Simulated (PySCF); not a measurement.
# C5H6NO at 3 levels of theory: results, times and hardware

C5H6NO (SMILES Oc1ccc[nH+]c1) has 13 atoms, and is taken here with a charge of +1 and with spin multiplicity 1. A run at the PBE0-D3(BJ)/def2-TZVP level (253 basis functions) took 24 s in PySCF, on 1 thread of an Arm Neoverse N1.

Neighbour distances include: C–O 1.32 Å, C–N 1.34 to 1.35 Å, C–C 1.39 to 1.41 Å, O–H 0.97 Å. Single points, computed with PySCF 2.14.0 (with in-house routines). Settings: def2-TZVP (253 functions); density fitting. Hardware for each run: 1 thread of an Arm Neoverse N1.

| Method | Energy (hartree) | HOMO–LUMO gap (eV) | Wall time |
| --- | --- | --- | --- |
| HF | −322.04333 | 11.05 | 8.8 s |
| LC-ωPBE | −323.76868 | 9.98 | 52 s |
| PBE0-D3(BJ) | −323.63595 | 5.45 | 24 s |

At the same numerical settings on the same kind of machine, PBE0-D3(BJ) took about 2.7 times as long as HF.

Times are wall-clock times, each measured once on a host shared with other jobs, which makes it rough. The results hold for the settings shown, and need not be converged.
